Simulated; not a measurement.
# CHAlN: results and run times by method

CHAlN has 4 atoms, and is taken here as neutral and with spin multiplicity 4, which need not be its ground state. A run at the CCSD(T)/def2-QZVPP level (214 basis functions) took 59 s, on 4 threads of an Arm Neoverse V2. Every run below took under five minutes.

Neighbour distances: Al–N 2.01 Å, Al–C 2.16 Å, C–N 1.22 Å, C–H 1.10 Å. Single points, run with an electronic-structure code. Settings: unrestricted.

| Method | Basis | Energy (hartree) | Correlation energy (hartree) | Wall time | Hardware | Notes |
| --- | --- | --- | --- | --- | --- | --- |
| LDA | cc-pVDZ (51 functions) | −333.85945 | – | 1.7 s | 1 thread, Arm Neoverse V2 |  |
| PBE | cc-pVDZ (51 functions) | −335.47918 | – | 2.8 s | 1 thread, Arm Neoverse V2 |  |
| r²SCAN | cc-pVDZ (51 functions) | −335.65297 | – | 7.0 s | 1 thread, Arm Neoverse V2 |  |
| HF | cc-pVDZ (51 functions) | −334.69731 | – | 1.5 s | 1 thread, Arm Neoverse V2 |  |
| B3LYP | cc-pVDZ (51 functions) | −335.73975 | – | 1.7 s | 1 thread, Arm Neoverse V2 |  |
| PBE0 | cc-pVDZ (51 functions) | −335.50335 | – | 1.7 s | 1 thread, Arm Neoverse V2 |  |
| ωB97M-V | cc-pVDZ (51 functions) | −335.66841 | – | 6.5 s | 1 thread, Arm Neoverse V2 |  |
| PBE-QIDH | cc-pVDZ (51 functions) | −335.37172 | – | 4.3 s | 1 thread, Arm Neoverse V2 | 7 frozen orbitals |
| RPA@PBE | cc-pVDZ (51 functions) | −335.17367 | −0.50235 | 4.0 s | 1 thread, Arm Neoverse V2 | 7 frozen orbitals |
| CCSD(T) | cc-pVDZ (51 functions) | −335.03120 | −0.33389 | 8.5 s | 1 thread, Arm Neoverse V2 | 7 frozen orbitals |
| CCSD(T) | def2-TZVPP (118 functions) | −335.13536 | −0.40094 | 22 s | 1 × NVIDIA H100 + 2 threads, AMD EPYC 7R13 (Zen 3) | 7 frozen orbitals |
| CCSD(T) | def2-QZVPP (214 functions) | −335.16925 | −0.42346 | 59 s | 4 threads, Arm Neoverse V2 | 7 frozen orbitals |
| CCSDT(Q) | cc-pVDZ (51 functions) | −335.03351 | −0.33619 | 55 s | 1 thread, Arm Neoverse V2 | 7 frozen orbitals |

No ratio to PBE/cc-pVDZ is drawn for the higher levels, because of different hardware or settings or searches for a lower state. CCSDT(Q)/cc-pVDZ lies 2.31 millihartree below CCSD(T)/cc-pVDZ.

The CCSD(T)/def2-QZVPP run was launched with `dft run in.yaml --threads 4 --pin off --events-out ev --progress --plain --max-ram 9574MiB`.

Each time is the wall time of a single run on a host shared with other jobs, which makes it rough. Other jobs may have used the GPU too. The program was a development build of December 2026, and later builds may differ in speed. Unless noted, its times include a search for a lower state from other starts. Results belong to these settings; their convergence is not shown here.
